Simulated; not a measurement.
What BHLYP and B3LYP cost for CH4FGaOSi

CH4FGaOSi has 9 atoms, and is taken here with a charge of +1 and with spin multiplicity 2. A run at the B3LYP-D3(BJ)/cc-pVTZ-DK level (223 basis functions) finished in 27 s, on 4 threads of an AMD EPYC 7B13 (Zen 3).

Neighbour distances include: Ga–Si 2.55 Å, Ga–F 1.73 Å, Ga–O 1.83 Å, Ga–C 1.97 Å. Single points with forces, computed with an electronic-structure code. Settings: unrestricted. Each one ran with 4 threads of an AMD EPYC 7B13 (Zen 3).

Method        Basis                        Energy (hartree)  Wall time
B3LYP-D3(BJ)  cc-pVTZ-DK (223 functions)   −2449.60511       27 s
BHLYP-D4      aug-cc-pVTZ (339 functions)  −2429.65942       66 s

No cost ratio is given, since the runs differ in settings.

The B3LYP-D3(BJ)/cc-pVTZ-DK run was launched with:
    dft run in.yaml --threads 4 --pin off --events-out ev --progress --plain --max-ram 10444MiB

Times are wall-clock times, each measured once on a host shared with other jobs, which makes it rough. The program was a development build of December 2026, and later builds may differ in speed. Unless noted, its times include a search for a lower state from other starts. The results hold for the settings shown, and need not be converged.
